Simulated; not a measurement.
The cost of calculations on BH3SeO

BH3SeO has 6 atoms, and is taken here as neutral and with spin multiplicity 1. A run at the CCSD(T)/def2-TZVPP level (152 basis functions) needed 33 s, on 2 threads of an Arm Neoverse V2. Every run below took under five minutes.

Neighbour distances: Se–O 1.82 Å, B–O 1.34 Å, Se–H 1.47 Å, B–H 1.20 Å. Single points, run with an electronic-structure code. Settings: def2-TZVPP (152 functions). Each one ran with 2 threads of an Arm Neoverse V2.

Method     Energy (hartree)  Correlation energy (hartree)  HOMO–LUMO gap (eV)  Wall time  Notes
PBE-D4     −2502.98816       –                             –                   1.6 s
r²SCAN-D4  −2503.40226       –                             –                   3.1 s
B3LYP-D4   −2503.52255       –                             –                   2.0 s
PBE0-D4    −2503.06767       –                             5.27                2.1 s
ωB97M-V    −2503.29524       –                             –                   7.5 s
CCSD(T)    −2501.83852       −0.65909                      –                   33 s       11 frozen orbitals

At the same numerical settings on the same kind of machine, r²SCAN-D4 took about 2.0 times as long as PBE-D4, ωB97M-V about 4.8 times and CCSD(T) about 21 times.

Neighbour distances at the start: Se–O 1.88 Å, B–O 1.35 Å, Se–H 1.49 Å, B–H 1.22 Å. Geometry optimisations, run with an electronic-structure code. Settings: def2-TZVP (128 functions).

Method  Energy (hartree)  Correlation energy (hartree)  Dipole (D)  Wall time  Hardware
HF      −2501.17969       –                             1.13        38 s       1 thread, Arm Neoverse N1
MP2     −2501.78407       −0.60597                      –           67 s       1 thread, Arm Neoverse V1

No ratio is drawn from the two times, since the runs differ in hardware.

The CCSD(T)/def2-TZVPP run was launched with:
    dft run in.yaml --threads 2 --pin off --events-out ev --progress --plain --max-ram 4352MiB

Each time is the wall time of a single run on a shared host, where other jobs can slow it. The program was a development build of December 2026, and later builds may differ in speed. Unless noted, its times include a search for a lower state from other starts. Results belong to these settings; their convergence is not shown here.
